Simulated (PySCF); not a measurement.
# How long does PBE0 take for C5H8OSi?

C5H8OSi (SMILES C#CC(=C)CO[SiH3]) has 15 atoms, and is taken here as neutral and with spin multiplicity 1. An NMR calculation at the PBE0/pcSseg-1 level (166 basis functions) finished in 78 s in PySCF, on 1 thread of an Intel Xeon at 2.5 GHz. Every run below took under five minutes.

Neighbour distances include: Si–O 1.67 Å, C–O 1.40 Å, C–C 1.21 to 1.51 Å, Si–H 1.49 to 1.50 Å. NMR calculations, computed with PySCF 2.14.0 (with in-house routines). Settings: pcSseg-1 (166 functions); density fitting. Hardware for each run: 1 thread of an Intel Xeon at 2.5 GHz.
- PBE0 (also field gradients and fields on a grid): 78 s; mean C shielding 82.6 ppm, mean H shielding 26.49 ppm, HOMO–LUMO gap 6.28 eV
- mPW1PW91: 55 s; mean C shielding 82.0 ppm, mean H shielding 26.56 ppm, HOMO–LUMO gap 6.29 eV

No cost ratio is given, since the runs differ in settings.

Each time is the wall time of a single run on a host shared with other jobs, which makes it rough. Results belong to these settings; their convergence is not shown here.
